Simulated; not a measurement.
What PBE and HSE06 cost for AlAs

The system is a periodic cell of composition AlAs. A run at the HSE06 level (64 atoms, 1×1×1 shifted k mesh) finished in 10 min, on 7 threads of an Arm Neoverse V2.

Cell: 64 atoms, space group P1, edges of 11.348 Å, angles of 90°, 22.83 Å³ per atom. Single points with forces, populations and analysis of states, computed with an electronic-structure code. Settings: plane waves to 420 eV with PAW; a 1×1×1 shifted k mesh; no spin polarisation; symmetry off. Hardware for each run: 7 threads of an Arm Neoverse V2.

Method  Gap (eV)  Largest force (eV/Å)  Wall time
PBE     1.22      8.131                 44 s
HSE06   1.82      8.326                 10 min

No cost ratio is given, because of possibly different loads on the hosts. From PBE to HSE06 the gap goes from 1.22 to 1.82 eV. The forces show that the atoms are well away from equilibrium.

The HSE06 run was launched with:
    dft run in.yaml --threads 7 --pin off --max-ram 13300MiB --runs-dir r --events-out ev --progress --plain

Each time is the wall time of a single run on a host shared with other jobs, which makes it rough. The times of the program are those of a development build of December 2026. Gaps are read on the k mesh, which can miss the band edges. Results belong to these settings; their convergence is not shown here.
